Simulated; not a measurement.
# The cost of calculations on GaH5O2

GaH5O2 has 8 atoms, and is taken here as neutral and with spin multiplicity 1. A run at the CCSD(T)/def2-TZVPP level (180 basis functions) took 41 s, on 4 threads of an Arm Neoverse V2. Every run below took under a minute.

Neighbour distances: Ga–O 2.01 Å, O–O 1.43 Å, Ga–H 1.55 to 1.85 Å, O–H 0.96 Å. The geometry comes from a search for a transition state. Single points, computed with an electronic-structure code. Each run used 4 threads of an Arm Neoverse V2.

| Method | Basis | Energy (hartree) | Correlation energy (hartree) | HOMO–LUMO gap (eV) | Wall time | Notes |
| --- | --- | --- | --- | --- | --- | --- |
| BLYP-D4 | def2-TZVPP (180 functions) | −2078.28134 | – | – | 1.1 s |  |
| PBE-D4 | def2-TZVPP (180 functions) | −2077.78087 | – | – | 1.1 s |  |
| B97M-V | def2-TZVPP (180 functions) | −2077.81232 | – | – | 4.6 s |  |
| r²SCAN-D4 | def2-TZVPP (180 functions) | −2078.14360 | – | – | 2.4 s |  |
| HF | STO-3G (33 functions) | −2051.29268 | – | – | 0.10 s |  |
| B3LYP-D4 | def2-TZVPP (180 functions) | −2078.28948 | – | – | 3.2 s |  |
| PBE0-D4 | def2-TZVPP (180 functions) | −2077.80939 | – | 6.60 | 2.4 s |  |
| ωB97M-V | def2-TZVPP (180 functions) | −2078.05776 | – | – | 8.0 s |  |
| PBE-QIDH | def2-TZVPP (180 functions) | −2077.44316 | – | – | 3.5 s | 11 frozen orbitals |
| MP2 | def2-QZVPP (353 functions) | −2076.87012 | −1.05342 | – | 17 s | 11 frozen orbitals |
| RPA@PBE | def2-TZVPP (180 functions) | −2076.91222 | −1.20710 | – | 3.1 s | 11 frozen orbitals |
| CCSD(T) | def2-TZVPP (180 functions) | −2076.57793 | −0.80903 | – | 41 s | 11 frozen orbitals |

At the same numerical settings on the same kind of machine, PBE-QIDH/def2-TZVPP took about 3.3 times as long as PBE-D4/def2-TZVPP, RPA@PBE/def2-TZVPP about 3.0 times and CCSD(T)/def2-TZVPP about 39 times. No ratio to PBE-D4/def2-TZVPP is drawn for MP2/def2-QZVPP, since the runs differ in settings.

The CCSD(T)/def2-TZVPP run was launched with `dft run in.yaml --threads 4 --pin off --events-out ev --progress --plain --max-ram 9574MiB`.

Each time is the wall time of a single run on a shared host, where other jobs can slow it. The program was a development build of December 2026, and later builds may differ in speed. Unless noted, its times include a search for a lower state from other starts. Results belong to these settings; their convergence is not shown here.
